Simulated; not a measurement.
C3H3F2Li at 2 levels of theory: results, times and hardware

C3H3F2Li has 9 atoms, and is taken here as neutral and with spin multiplicity 1. A run at the r²SCAN-D4/def2-SVP level (94 basis functions) needed 1.9 s, on 2 threads of an Arm Neoverse V1. Every run below took under ten seconds.

Neighbour distances include: C–F 1.43 to 1.51 Å, C–C 1.33 to 1.43 Å, Li–F 1.76 to 1.85 Å, Li–C 2.03 to 2.38 Å. Single points, computed with an electronic-structure code. Each run used 2 threads of an Arm Neoverse V1.

Method     Basis                    Energy (hartree)  Wall time  Notes
r²SCAN-D4  def2-SVP (94 functions)  −322.88196        1.9 s      no search from other starts
HF         STO-3G (33 functions)    −317.32461        0.14 s

No cost ratio is given, since the runs differ in settings.

The r²SCAN-D4/def2-SVP run was launched with:
    dft run input.yaml --threads 2 --pin off --max-ram 4350MiB --events-out events.jsonl --progress --plain --runs-dir runs

Each time is the wall time of a single run on a shared host, where other jobs can slow it. The times of the program are those of a development build of December 2026. Unless noted, its times include a search for a lower state from other starts. The results hold for the settings shown, and need not be converged.
